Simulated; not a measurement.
# Timings for C2H11NOSi2: PBE and PBE0

C2H11NOSi2 (SMILES CC[SiH](O)[SiH2]N) has 17 atoms, and is taken here as neutral and with spin multiplicity 1. A geometry optimisation at the PBE0-D4/cc-pVDZ level (147 basis functions) took 1.9 min, on 2 threads of an AMD EPYC 7R13 (Zen 3).

Neighbour distances at the start include: Si–Si 2.38 Å, Si–O 1.67 Å, Si–N 1.74 Å, Si–C 1.86 Å. Geometry optimisations, run with an electronic-structure code.

| Method | Basis | Energy (hartree) | Dipole (D) | Wall time | Hardware |
| --- | --- | --- | --- | --- | --- |
| PBE-D4 | STO-3G (49 functions) | −781.81995 | 1.50 | 73 s | 1 thread, Arm Neoverse V2 |
| PBE0-D4 | cc-pVDZ (147 functions) | −791.38447 | 2.11 | 1.9 min | 2 threads, AMD EPYC 7R13 (Zen 3) |

No cost ratio is given, since the runs differ in hardware and settings.

The PBE0-D4/cc-pVDZ run was launched with `dft run input.yaml --threads 2 --pin off --max-ram 3072MiB --backend cpu --events-out ev --progress --plain --runs-dir out`.

Times are wall-clock times, each measured once on a shared host, where other jobs can slow it. The times of the program are those of a development build of December 2026. Unless noted, its times include a search for a lower state from other starts. The results hold for the settings shown, and need not be converged.
